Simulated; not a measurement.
# How long does r²SCAN take for C4H5N3Si?

C4H5N3Si (SMILES N#Cn1nccc1[SiH3]) has 13 atoms, and is taken here as neutral and with spin multiplicity 1. A run at the r²SCAN-D4/def2-SVP level (141 basis functions) needed 1.7 s, on 2 threads of an Intel Xeon 6975P-C (Granite Rapids). Every run below took under ten seconds.

Neighbour distances include: Si–C 1.88 Å, N–N 1.34 Å, C–N 1.14 to 1.38 Å, C–C 1.37 to 1.41 Å. Single points, run with an electronic-structure code. Each one ran with 2 threads of an Intel Xeon 6975P-C (Granite Rapids).

| Method | Basis | Energy (hartree) | HOMO–LUMO gap (eV) | Wall time | Notes |
| --- | --- | --- | --- | --- | --- |
| r²SCAN-D4 | def2-SVP (141 functions) | −608.58120 | 5.05 | 1.7 s | no search from other starts |
| HF | STO-3G (49 functions) | −599.29268 | – | 0.28 s |  |

No ratio is drawn from the two times, since the runs differ in settings.

The r²SCAN-D4/def2-SVP run was launched with `dft run input.yaml --threads 2 --pin off --max-ram 5220MiB --events-out events.jsonl --progress --plain --runs-dir runs`.

Times are wall-clock times, each measured once on a host shared with other jobs, which makes it rough. The times of the program are those of a development build of December 2026. Unless noted, its times include a search for a lower state from other starts. Results belong to these settings; their convergence is not shown here.
